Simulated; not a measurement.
# Timings for C5H11F3Ge: LDA, CCSD(T) and more

C5H11F3Ge (SMILES CC(C)(C)[CH2][Ge]([F])([F])[F]) has 20 atoms, and is taken here as neutral and with spin multiplicity 1. A run at the CCSD(T)/def2-TZVPP level (450 basis functions) took 28 s, on one NVIDIA H100 GPU and 4 threads of an AMD EPYC 7R13 (Zen 3).

Neighbour distances: Ge–F 1.72 Å, Ge–C 1.93 Å, C–C 1.53 to 1.54 Å, C–H 1.09 Å. Single points, computed with an electronic-structure code. Each one ran with one NVIDIA H100 GPU and 4 threads of an AMD EPYC 7R13 (Zen 3).

| Method | Basis | Energy (hartree) | Correlation energy (hartree) | HOMO–LUMO gap (eV) | Dipole (D) | Wall time | Notes |
| --- | --- | --- | --- | --- | --- | --- | --- |
| LDA | def2-TZVPP (450 functions) | −2567.12279 | – | 6.67 | – | 3.0 s |  |
| revPBE-D4 | def2-TZVPP (450 functions) | −2573.76192 | – | 6.93 | – | 3.0 s |  |
| B97M-V | def2-TZVPP (450 functions) | −2573.56237 | – | 7.48 | – | 4.2 s |  |
| r²SCAN-D4 | def2-TZVPP (450 functions) | −2573.80110 | – | 7.55 | 4.18 | 4.1 s | also forces |
| HSE06-D4 | def2-TZVPP (450 functions) | −2573.24478 | – | 8.46 | – | 3.2 s |  |
| PBE0-D4 | def2-TZVPP (450 functions) | −2573.26972 | – | 9.24 | – | 3.0 s |  |
| ωB97X-V | def2-TZVPP (450 functions) | −2573.70862 | – | 13.63 | – | 3.8 s |  |
| B2PLYP | def2-TZVPP (450 functions) | −2573.33521 | – | – | – | 3.8 s | 17 frozen orbitals |
| MP2 | def2-QZVPP (875 functions) | −2572.12138 | −2.27052 | – | – | 9.0 s | 17 frozen orbitals |
| RPA@PBE | def2-TZVPP (450 functions) | −2572.61606 | −2.95123 | – | – | 4.2 s | 17 frozen orbitals |
| CCSD(T) | def2-TZVPP (450 functions) | −2571.77954 | −1.99442 | – | – | 28 s | 17 frozen orbitals |

No ratio to LDA/def2-TZVPP is drawn for the higher levels, because of different settings or a GPU on a shared host.

The CCSD(T)/def2-TZVPP run was launched with `dft run in.yaml --threads 4 --pin off --events-out ev --progress --plain --max-ram 46080MiB --backend cuda --devices 0, --max-vram 37GiB`.

Each time is the wall time of a single run on a host shared with other jobs, which makes it rough. Other jobs may have used the GPU too. The program was a development build of December 2026, and later builds may differ in speed. Unless noted, its times include a search for a lower state from other starts. The results hold for the settings shown, and need not be converged.
